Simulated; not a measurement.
# Timings for Rb2PdBr6: PBEsol and r²SCAN

The system is a crystal of composition Rb2PdBr6. A relaxation of cell and atoms at the r²SCAN+rVV10 level (9 atoms, 6×6×4 k mesh) needed 1.7 min, on 4 threads of an Arm Neoverse V2. Every run below took under five minutes.

Starting cell: 9 atoms, space group P-31m, edges of 7.723, 7.723 and 6.392 Å, angles of 90°, 90° and 120°, 36.69 Å³ per atom. Relaxation of cell and atoms, computed with an electronic-structure code. Further output: fields on a grid. Settings: plane waves to 500 eV with PAW; a 6×6×4 k mesh; no spin polarisation. r²SCAN+rVV10 took 1.7 min on 4 threads of an Arm Neoverse V2. Result: relaxed volume 36.33 Å³/atom, gap 1.10 eV.

Starting cell: 9 atoms, space group P-31m, edges of 7.075, 7.075 and 6.639 Å, angles of 90°, 90° and 120°, 31.98 Å³ per atom. Relaxation of cell and atoms, computed with an electronic-structure code. Settings: plane waves to 420 eV with PAW; a 6×6×4 k mesh; no spin polarisation. PBEsol took 51 s on 4 threads of an Arm Neoverse V2. Result: relaxed volume 36.69 Å³/atom, gap 0.92 eV.

The r²SCAN+rVV10 run was launched with `dft run input.yaml --threads 4 --pin off --max-ram 4608MiB --backend cpu --events-out ev --progress --plain --runs-dir out`.

Each time is the wall time of a single run on a shared host, where other jobs can slow it. The program was a development build of December 2026, and later builds may differ in speed. Gaps are read on the k mesh, which can miss the band edges. Results belong to these settings; their convergence is not shown here.
